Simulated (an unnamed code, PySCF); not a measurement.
How long does CCSD(T) take for C4H7N?

C4H7N (SMILES C#CCCN) has 12 atoms, and is taken here as neutral and with spin multiplicity 1. A run at the CCSD(T)/def2-TZVPP level (253 basis functions) took 3.6 min in the unnamed code, on 4 threads of an Arm Neoverse N1.

Neighbour distances: C–N 1.45 Å, C–C 1.20 to 1.53 Å, N–H 1.01 Å, C–H 1.06 to 1.10 Å. Single points, run with the unnamed code. Hardware for each run: 4 threads of an Arm Neoverse N1.

Method     Basis                       Energy (hartree)  Correlation energy (hartree)  HOMO–LUMO gap (eV)  Dipole (D)  Wall time  Notes
PBE-D4     def2-TZVPP (253 functions)  −211.12124        –                             5.67                1.49        3.8 s      also forces
r²SCAN-D4  def2-TZVPP (253 functions)  −211.26615        –                             6.43                1.51        6.5 s      also forces
PBE0-D4    def2-TZVPP (253 functions)  −211.14278        –                             8.02                –           3.8 s
ωB97M-V    def2-TZVPP (253 functions)  −211.29848        –                             11.86               1.47        15 s       also forces
ωB97X-V    def2-TZVPP (253 functions)  −211.33172        –                             12.41               –           11 s
B2PLYP     def2-TZVPP (253 functions)  −211.21006        –                             –                   –           8.0 s      5 frozen orbitals
MP2        def2-QZVPP (495 functions)  −210.93558        −0.91791                      –                   –           34 s       5 frozen orbitals
CCSD(T)    def2-TZVPP (253 functions)  −210.94448        −0.93647                      –                   –           3.6 min    5 frozen orbitals

At the same numerical settings on the same kind of machine, r²SCAN-D4/def2-TZVPP took about 1.7 times as long as PBE-D4/def2-TZVPP, and ωB97M-V/def2-TZVPP about 4.0 times. No ratio to PBE-D4/def2-TZVPP is drawn for the other higher levels, since the runs differ in settings.

Another geometry was used too. Neighbour distances: C–N 1.45 Å, C–C 1.20 to 1.54 Å, N–H 1.01 Å, C–H 1.05 to 1.10 Å. NMR calculations, computed with PySCF 2.14.0 (with in-house routines). Settings: pcSseg-1 (120 functions); density fitting. Each one ran with 1 thread of an Arm Neoverse V1.

Method  Mean C shielding (ppm)  Mean H shielding (ppm)  HOMO–LUMO gap (eV)  Notes
OLYP    125.3                   29.88                   5.46
PBE0    126.8                   29.89                   7.94                also field gradients

The CCSD(T)/def2-TZVPP run was launched with:
    dft run in.yaml --threads 4 --pin off --events-out ev --progress --plain --max-ram 10444MiB

Times are wall-clock times, each measured once on a shared host, where other jobs can slow it. The unnamed code was a development build of December 2026, and later builds may differ in speed. Unless noted, its times include a search for a lower state from other starts. The results hold for the settings shown, and need not be converged.
